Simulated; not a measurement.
# The cost of calculations on B32As33

The system is a supercell of composition B32As33 with a charge of −3 per cell. A run at the HSE06 level (65 atoms, 1×1×1 shifted k mesh) needed 27 s, on one NVIDIA GB300 GPU and 8 threads of an Arm Neoverse V2. Every run below took under a minute.

Cell: 65 atoms, edges of 9.536 Å, angles of 90°, 13.34 Å³ per atom. Single point with forces, populations and analysis of states, computed with an electronic-structure code. Settings: plane waves to 420 eV with PAW; a 1×1×1 shifted k mesh; no spin polarisation; symmetry off. HSE06 took 27 s on one NVIDIA GB300 GPU and 8 threads of an Arm Neoverse V2. Result: largest force 0.374 eV/Å.

At one k point in this cell, the results of HSE06 may be off.

Starting cell: 65 atoms, edges of 9.536 Å, angles of 90°, 13.34 Å³ per atom. Its atoms' positions may differ from those above. Relaxation of the atoms, run with an electronic-structure code. Further output: populations. Settings: plane waves to 420 eV with PAW; a 1×1×1 shifted k mesh; no spin polarisation; symmetry off. PBEsol took 14 s on one NVIDIA GB300 GPU and 8 threads of an Arm Neoverse V2. Result: gap 0.26 eV.

The HSE06 run was launched with `dft run in.yaml --threads 8 --pin off --max-ram 118750MiB --runs-dir r --events-out ev --progress --plain --backend cuda --devices 0,`.

Times are wall-clock times, each measured once on a host shared with other jobs, which makes it rough. Other jobs may have used the GPU too. The program was a development build of December 2026, and later builds may differ in speed. Gaps lie between the cell's highest filled and lowest empty level on the k mesh. Results belong to these settings; their convergence is not shown here.
